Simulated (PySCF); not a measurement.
# Timings for C6H7ClO: WP04 and PBE0

C6H7ClO (SMILES C=C1C(=C)C(Cl)C1O) has 15 atoms, and is taken here as neutral and with spin multiplicity 1. A run at the PBE0/def2-SVP level (151 basis functions) took 7.8 s in PySCF, on 1 thread of an Arm Neoverse V2. Every run below took under a minute.

Neighbour distances include: C–Cl 1.78 Å, C–O 1.39 Å, C–C 1.32 to 1.56 Å, O–H 0.96 Å. NMR calculation with field gradients, run with PySCF 2.14.0 (with in-house routines). Settings: pcSseg-1 (178 functions); density fitting; continuum solvent, benzene. WP04 took 20 s on 1 thread of an Arm Neoverse V2. Result: mean C shielding 58.0 ppm, mean H shielding 27.25 ppm, HOMO–LUMO gap 4.49 eV.

The geometry is the same as above. Single point, computed with PySCF 2.14.0 (with in-house routines). Settings: def2-SVP (151 functions); density fitting; continuum solvent, benzene. PBE0 took 7.8 s on 1 thread of an Arm Neoverse V2. Result: energy −767.32367 hartree, HOMO–LUMO gap 5.43 eV, dipole 3.01 D.

Each time is the wall time of a single run on a host shared with other jobs, which makes it rough. The results hold for the settings shown, and need not be converged.
